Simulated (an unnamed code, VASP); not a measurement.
Si3N4: results and run times by method

The system is a periodic cell of composition Si3N4. A run at the HSE06 level (42 atoms, 1×1×1 shifted k mesh) needed 22 s in the unnamed code, on one NVIDIA H100 GPU and 2 threads of an AMD EPYC 7R13 (Zen 3).

Cell: 42 atoms, space group P6_3/m, edges of 7.625, 7.625 and 8.731 Å, angles of 90°, 90° and 120°, 10.47 Å³ per atom. Single points with forces, populations and analysis of states, computed with the unnamed code. Settings: a 1×1×1 shifted k mesh; no spin polarisation; symmetry off. Each one ran with one NVIDIA H100 GPU and 2 threads of an AMD EPYC 7R13 (Zen 3).

Method  Basis        Gap (eV)  Largest force (eV/Å)  Wall time
LDA     PAW, 420 eV  5.10      0.154                 2.4 s
PBE     PAW, 420 eV  5.25      0.153                 6.1 s
r²SCAN  PAW, 500 eV  5.90      0.156                 8.5 s
HSE06   PAW, 420 eV  6.75      0.161                 22 s
PBE0    PAW, 420 eV  7.53      0.162                 8.7 s

No ratio to PBE is drawn for r²SCAN, HSE06 or PBE0, because of different settings or a GPU on a shared host. The gap is 1.50 eV wider with HSE06 than with PBE.

The cell is the same as above. Single points with forces and stress, computed with VASP 6.6.1. Settings: no spin polarisation.

Method  Basis                k mesh         Gap (eV)  Pressure (GPa)  Largest force (eV/Å)  Hardware                                 Notes
PBE     PAW (N, Si), 700 eV  1×1×1 shifted  5.25      3.5             0.151                 1 MPI rank, Intel Xeon (Emerald Rapids)  symmetry off
r²SCAN  PAW (N, Si), 660 eV  1×1×1          5.16      −2.2            0.163                 1 MPI rank, Intel Xeon
HSE06   PAW (N, Si), 520 eV  1×1×1          6.03      −3.7            0.165                 1 MPI rank, Intel Xeon                   PRECFOCK = Fast

r²SCAN and HSE06 include a first step with PBE.

The starting cell is the same as above. Relaxation of the atoms, run with the unnamed code. Further output: populations and analysis of states. Settings: plane waves to 420 eV with PAW; a 1×1×1 shifted k mesh; no spin polarisation; symmetry off. HSE06 took 66 s on 7 threads of an Arm Neoverse V2. Result: gap 6.75 eV.

The HSE06 (unnamed code, single point) run was launched with:
    dft run in.yaml --threads 2 --pin off --max-ram 30400MiB --runs-dir r --events-out ev --progress --plain --backend cuda --devices 0, --max-vram 18GiB

Times are wall-clock times, each measured once on a host shared with other jobs, which makes it rough. Other jobs may have used the GPU too. The unnamed code was a development build of December 2026, and later builds may differ in speed. Gaps are read on the k mesh, which can miss the band edges. The 1×1×1 mesh is coarse, and a denser one would cost more. Results belong to these settings; their convergence is not shown here.
